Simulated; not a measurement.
# What HF and r²SCAN cost for GeSiH7Te

GeSiH7Te (SMILES [GeH-]=[TeH2+2].[SiH4]) has 10 atoms, and is taken here with a charge of +1 and with spin multiplicity 1. A run at the r²SCAN-D4/def2-SVP level (111 basis functions) finished in 3.6 s, on 2 threads of an Arm Neoverse N1. Every run below took under ten seconds.

Neighbour distances: Ge–Te 2.71 Å, Te–H 1.62 to 1.63 Å, Ge–H 1.60 Å, Si–H 1.46 to 1.62 Å. No bond of normal length joins GeH3Te and SiH4, which come within 1.95 Å. Single points, computed with an electronic-structure code. Each one ran with 2 threads of an Arm Neoverse N1.

| Method | Basis | Energy (hartree) | Wall time | Notes |
| --- | --- | --- | --- | --- |
| r²SCAN-D4 | def2-SVP (111 functions) | −2638.12233 | 3.6 s | no search from other starts; core potential |
| HF | STO-3G (61 functions) | −8888.32263 | 0.95 s |  |

No cost ratio is given, since the runs differ in settings.

The r²SCAN-D4/def2-SVP run was launched with `dft run input.yaml --threads 2 --pin off --max-ram 4350MiB --events-out events.jsonl --progress --plain --runs-dir runs`.

Times are wall-clock times, each measured once on a host shared with other jobs, which makes it rough. The times of the program are those of a development build of December 2026. Unless noted, its times include a search for a lower state from other starts. The results hold for the settings shown, and need not be converged.
